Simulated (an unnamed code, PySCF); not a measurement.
# How long does PBE0 take for C3H3ClF2?

C3H3ClF2 (SMILES FC1(F)CC1Cl) has 9 atoms, and is taken here as neutral and with spin multiplicity 1. An NMR calculation at the PBE0/pcSseg-2 level (265 basis functions) needed 76 s in PySCF, on 2 threads of an Intel Xeon at 2.5 GHz.

Neighbour distances: C–Cl 1.75 Å, C–F 1.34 to 1.35 Å, C–C 1.49 to 1.51 Å, C–H 1.08 Å. Single points, computed with the unnamed code. Hardware for each run: 2 threads of an Arm Neoverse V2.

| Method | Basis | Energy (hartree) | Notes |
| --- | --- | --- | --- |
| r²SCAN-D4 | def2-SVP (103 functions) | −775.39830 | no search from other starts |
| HF | STO-3G (37 functions) | −764.57187 |  |

Another geometry was used too. Neighbour distances: C–Cl 1.74 Å, C–F 1.33 to 1.34 Å, C–C 1.47 to 1.53 Å, C–H 1.08 Å. NMR calculation with field gradients and fields on a grid, computed with PySCF 2.14.0 (with in-house routines). Settings: pcSseg-2 (265 functions); density fitting. PBE0 took 76 s on 2 threads of an Intel Xeon at 2.5 GHz. Result: mean C shielding 125.7 ppm, mean H shielding 29.54 ppm, HOMO–LUMO gap 8.50 eV.

The r²SCAN-D4/def2-SVP run was launched with `dft run input.yaml --threads 2 --pin off --max-ram 4350MiB --events-out events.jsonl --progress --plain --runs-dir runs`.

Times are wall-clock times, each measured once on a shared host, where other jobs can slow it. The unnamed code was a development build of December 2026. The results hold for the settings shown, and need not be converged.
